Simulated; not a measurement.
Ge2H4S2: results and run times by method

Ge2H4S2 has 8 atoms, and is taken here as neutral and with spin multiplicity 1. A run at the CCSD(T)/def2-TZVPP level (236 basis functions) needed 22 s, on 4 threads of an Intel Xeon 6975P-C (Granite Rapids).

Neighbour distances: Ge–Ge 2.95 Å, Ge–S 2.23 Å, Ge–H 1.54 Å. Single points, computed with an electronic-structure code. Each run used 4 threads of an Intel Xeon 6975P-C (Granite Rapids).

Method        Basis                       Energy (hartree)  Correlation energy (hartree)  HOMO–LUMO gap (eV)  Wall time  Notes
LDA           def2-TZVPP (236 functions)  −4943.83497       –                             3.95                1.9 s
revPBE-D4     def2-TZVPP (236 functions)  −4952.46801       –                             4.20                1.3 s
B97M-V        def2-TZVPP (236 functions)  −4951.94083       –                             4.77                6.5 s
r²SCAN-D4     def2-TZVPP (236 functions)  −4952.84489       –                             4.64                4.2 s      also forces
CAM-B3LYP-D4  def2-TZVPP (236 functions)  −4953.17425       –                             8.50                3.2 s
HSE06-D4      def2-TZVPP (236 functions)  −4952.10808       –                             5.46                3.0 s
PBE0-D4       def2-TZVPP (236 functions)  −4952.12214       –                             6.23                2.8 s
B2PLYP        def2-TZVPP (236 functions)  −4951.91738       –                             –                   4.1 s      28 frozen orbitals
MP2           def2-QZVPP (438 functions)  −4949.76012       −1.40876                      –                   20 s       28 frozen orbitals
RPA@PBE       def2-TZVPP (236 functions)  −4949.53687       −1.37590                      –                   4.4 s      28 frozen orbitals
CCSD(T)       def2-TZVPP (236 functions)  −4949.17170       −0.92624                      –                   22 s       28 frozen orbitals

At the same numerical settings on the same kind of machine, B2PLYP/def2-TZVPP took about 2.2 times as long as LDA/def2-TZVPP, RPA@PBE/def2-TZVPP about 2.3 times and CCSD(T)/def2-TZVPP about 12 times. No ratio to LDA/def2-TZVPP is drawn for r²SCAN-D4/def2-TZVPP or MP2/def2-QZVPP, since the runs differ in settings.

Another geometry was used too. Neighbour distances: Ge–Ge 2.97 Å, Ge–S 2.24 Å, Ge–H 1.54 Å. Single points, computed with an electronic-structure code. Settings: def2-TZVP (194 functions); no search from other starts; started from an earlier run.

Method   Energy (hartree)  Correlation energy (hartree)  HOMO–LUMO gap (eV)  Wall time  Hardware                                            Notes
PBE-D4   −4951.94427       –                             4.10                3.1 s      2 threads, AMD EPYC 7R13 (Zen 3)                    also forces
HF       −4948.24473       –                             12.27               3.9 s      2 threads, AMD EPYC 7R13 (Zen 3)
CCSD(T)  −4949.15405       −0.90926                      –                   5.5 s      1 × NVIDIA H100 + 2 threads, AMD EPYC 7R13 (Zen 3)  28 frozen orbitals

No ratio to PBE-D4 is drawn for CCSD(T), since the runs differ in hardware and settings.

The CCSD(T)/def2-TZVPP run was launched with:
    dft run in.yaml --threads 4 --pin off --events-out ev --progress --plain --max-ram 10444MiB

Each time is the wall time of a single run on a host shared with other jobs, which makes it rough. Other jobs may have used the GPU too. The program was a development build of December 2026, and later builds may differ in speed. Unless noted, its times include a search for a lower state from other starts. The results hold for the settings shown, and need not be converged.
